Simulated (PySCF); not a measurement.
# CeS2 at 4 levels of theory: results, times and hardware

CeS2 has 3 atoms, and is taken here with a charge of +2 and with spin multiplicity 1. A run at the TPSSh level (66 basis functions) took 2.6 s in PySCF, on 2 threads of an Arm Neoverse V1, building on an earlier run. Every run below took under ten seconds.

Neighbour distances: Ce–S 2.44 Å, S–S 2.12 Å. Single points with forces, computed with PySCF 2.14.0. Settings: Ce lcecp-2-SVP with ECP46, S def2-SVP (66 functions); density fitting; started from an earlier run. Each run used 2 threads of an Arm Neoverse V1.
- BP86: 2.5 s; energy −834.17586 hartree, HOMO–LUMO gap 1.84 eV
- PBE: 2.5 s; energy −833.70946 hartree, HOMO–LUMO gap 1.79 eV
- TPSS: 2.9 s; energy −834.07995 hartree, HOMO–LUMO gap 1.98 eV
- TPSSh: 2.6 s; energy −834.05184 hartree, HOMO–LUMO gap 2.66 eV

No ratio to PBE is drawn for TPSS or TPSSh, because of a start from an earlier run.

The TPSSh run was launched with `OMP_NUM_THREADS=2 python run.py`.

Each time is the wall time of a single run on a host shared with other jobs, which makes it rough. Results belong to these settings; their convergence is not shown here.
